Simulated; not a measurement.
# PtCu at 6 levels of theory: results, times and hardware

The system is a crystal of composition PtCu. A relaxation of cell and atoms at the B3LYP level (2 atoms, 6×6×6 k mesh) needed 1.9 min, on one NVIDIA H100 GPU and 2 threads of an AMD EPYC 7R13 (Zen 3).

Starting cell: 2 atoms, space group R-3m, edges of 4.527 Å, angles of 35°, 13.64 Å³ per atom. Relaxations of cell and atoms, computed with an electronic-structure code. Settings: no spin polarisation.
- PBE (plane waves to 420 eV with PAW; 9×9×9 mesh): 4.7 s on 4 threads of an Arm Neoverse V2; relaxed volume 13.98 Å³/atom, no gap
- r²SCAN (plane waves to 500 eV with PAW; 11×11×11 mesh): 24 s on 2 threads of an Arm Neoverse V2; relaxed volume 13.62 Å³/atom, no gap
- HF (plane waves to 420 eV with PAW; 6×6×6 mesh): 2.4 min on one NVIDIA H100 GPU and 2 threads of an AMD EPYC 7R13 (Zen 3); relaxed volume 15.26 Å³/atom, no gap
- B3LYP (plane waves to 420 eV with PAW; 6×6×6 mesh): 1.9 min on one NVIDIA H100 GPU and 2 threads of an AMD EPYC 7R13 (Zen 3); relaxed volume 14.48 Å³/atom, no gap
- HSE06 (plane waves to 420 eV with PAW; 6×6×6 mesh): 82 s on one NVIDIA H100 GPU and 2 threads of an AMD EPYC 7R13 (Zen 3); relaxed volume 13.72 Å³/atom, no gap
- PBE0 (plane waves to 420 eV with PAW; 6×6×6 mesh): 3.5 min on one NVIDIA H100 GPU and 2 threads of an AMD EPYC 7R13 (Zen 3); relaxed volume 13.74 Å³/atom, no gap

No ratio to PBE is drawn for the higher levels, since the runs differ in hardware and settings.

The r²SCAN run was launched with `dft run input.yaml --threads 2 --pin off --max-ram 5632MiB --backend cpu --events-out ev --progress --plain --runs-dir out`.

Each time is the wall time of a single run on a shared host, where other jobs can slow it. Other jobs may have used the GPU too. The program was a development build of December 2026, and later builds may differ in speed. The 6×6×6 mesh is coarse, and a denser one would cost more. The results hold for the settings shown, and need not be converged.
